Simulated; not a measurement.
# C2H6AlNO: results and run times by method

C2H6AlNO (SMILES [CH3][Al]([NH2])[CH]=O) has 11 atoms, and is taken here as neutral and with spin multiplicity 1. A run at the CCSD(T)/def2-TZVPP level (250 basis functions) needed 2.2 min, on 4 threads of an Arm Neoverse V1. Every run below took under five minutes.

Neighbour distances include: Al–N 1.77 Å, Al–C 1.94 to 2.02 Å, C–O 1.21 Å, N–H 1.01 Å. Single points, run with an electronic-structure code. Each run used 4 threads of an Arm Neoverse V1.

| Method | Basis | Energy (hartree) | Correlation energy (hartree) | HOMO–LUMO gap (eV) | Dipole (D) | Wall time | Notes |
| --- | --- | --- | --- | --- | --- | --- | --- |
| PBE-D4 | def2-TZVPP (250 functions) | −451.96296 | – | 2.16 | 3.14 | 2.4 s | also forces |
| r²SCAN-D4 | def2-TZVPP (250 functions) | −452.20422 | – | 2.57 | 3.23 | 4.5 s | also forces |
| PBE0-D4 | def2-TZVPP (250 functions) | −451.99346 | – | 4.63 | – | 2.5 s |  |
| ωB97M-V | def2-TZVPP (250 functions) | −452.24839 | – | 9.00 | 3.28 | 10 s | also forces |
| ωB97X-V | def2-TZVPP (250 functions) | −452.23907 | – | 9.24 | – | 7.0 s |  |
| B2PLYP | def2-TZVPP (250 functions) | −452.06863 | – | – | – | 5.0 s | 9 frozen orbitals |
| MP2 | def2-QZVPP (478 functions) | −451.51115 | −0.91457 | – | – | 20 s | 9 frozen orbitals |
| CCSD(T) | def2-TZVPP (250 functions) | −451.50273 | −0.92348 | – | – | 2.2 min | 9 frozen orbitals |

On like hardware and at like settings, r²SCAN-D4/def2-TZVPP took about 1.9 times as long as PBE-D4/def2-TZVPP, and ωB97M-V/def2-TZVPP about 4.2 times. No ratio to PBE-D4/def2-TZVPP is drawn for the other higher levels, since the runs differ in settings.

The CCSD(T)/def2-TZVPP run was launched with `dft run in.yaml --threads 4 --pin off --events-out ev --progress --plain --max-ram 10444MiB`.

Each time is the wall time of a single run on a host shared with other jobs, which makes it rough. The program was a development build of December 2026, and later builds may differ in speed. Unless noted, its times include a search for a lower state from other starts. The results hold for the settings shown, and need not be converged.
